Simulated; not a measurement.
What HF and r²SCAN cost for CH7LiN2Si

CH7LiN2Si (SMILES [Li][NH][SiH](C)N) has 12 atoms, and is taken here as neutral and with spin multiplicity 1. A run at the r²SCAN-D4/def2-SVP level (104 basis functions) took 2.2 s, on 2 threads of an Arm Neoverse V1.

Neighbour distances include: Si–N 1.71 to 1.74 Å, Si–C 1.90 Å, Li–N 1.74 Å, Si–H 1.49 Å. Single points, run with an electronic-structure code. Each one ran with 2 threads of an Arm Neoverse V1.

Method     Basis                     Energy (hartree)  Wall time  Notes
r²SCAN-D4  def2-SVP (104 functions)  −448.57781        2.2 s      no search from other starts
HF         STO-3G (36 functions)     −441.94595        0.26 s

No ratio is drawn from the two times, since the runs differ in settings.

The r²SCAN-D4/def2-SVP run was launched with:
    dft run input.yaml --threads 2 --pin off --max-ram 4350MiB --events-out events.jsonl --progress --plain --runs-dir runs

Times are wall-clock times, each measured once on a host shared with other jobs, which makes it rough. The program was a development build of December 2026, and later builds may differ in speed. Unless noted, its times include a search for a lower state from other starts. The results hold for the settings shown, and need not be converged.
